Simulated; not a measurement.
# What PBE and CCSD(T) cost for C3H6F2Si

C3H6F2Si (SMILES C[SiH2]C=C(F)F) has 12 atoms, and is taken here as neutral and with spin multiplicity 1. A run at the CCSD(T)/def2-TZVPP level (281 basis functions) took 9.4 min, on 4 threads of an Arm Neoverse N1. Every run below took under ten minutes.

Neighbour distances include: Si–C 1.86 to 1.87 Å, C–F 1.31 to 1.32 Å, C–C 1.32 Å, Si–H 1.49 Å. Single points, run with an electronic-structure code. Each run used 4 threads of an Arm Neoverse N1.

| Method | Basis | Energy (hartree) | Correlation energy (hartree) | HOMO–LUMO gap (eV) | Dipole (D) | Wall time | Notes |
| --- | --- | --- | --- | --- | --- | --- | --- |
| PBE-D4 | def2-TZVPP (281 functions) | −606.74952 | – | 5.26 | 0.82 | 4.8 s | also forces |
| r²SCAN-D4 | def2-TZVPP (281 functions) | −607.06333 | – | 5.74 | 0.86 | 9.5 s | also forces |
| B3LYP-D4 | def2-TZVPP (281 functions) | −607.28050 | – | 6.99 | 0.95 | 9.5 s | also forces |
| PBE0-D4 | def2-TZVPP (281 functions) | −606.79029 | – | 7.45 | – | 6.0 s |  |
| ωB97X-V | def2-TZVPP (281 functions) | −607.09328 | – | 11.94 | – | 16 s |  |
| B2PLYP | def2-TZVPP (281 functions) | −606.90313 | – | – | – | 12 s | 10 frozen orbitals |
| MP2 | def2-QZVPP (535 functions) | −606.26068 | −1.19830 | – | – | 48 s | 10 frozen orbitals |
| CCSD(T) | def2-TZVPP (281 functions) | −606.23291 | −1.19342 | – | – | 9.4 min | 10 frozen orbitals |

At the same numerical settings on the same kind of machine, r²SCAN-D4/def2-TZVPP took about 2.0 times as long as PBE-D4/def2-TZVPP, and B3LYP-D4/def2-TZVPP about 2.0 times. No ratio to PBE-D4/def2-TZVPP is drawn for the other higher levels, since the runs differ in settings.

The CCSD(T)/def2-TZVPP run was launched with `dft run in.yaml --threads 4 --pin off --events-out ev --progress --plain --max-ram 10444MiB`.

Times are wall-clock times, each measured once on a host shared with other jobs, which makes it rough. The times of the program are those of a development build of December 2026. Unless noted, its times include a search for a lower state from other starts. The results hold for the settings shown, and need not be converged.
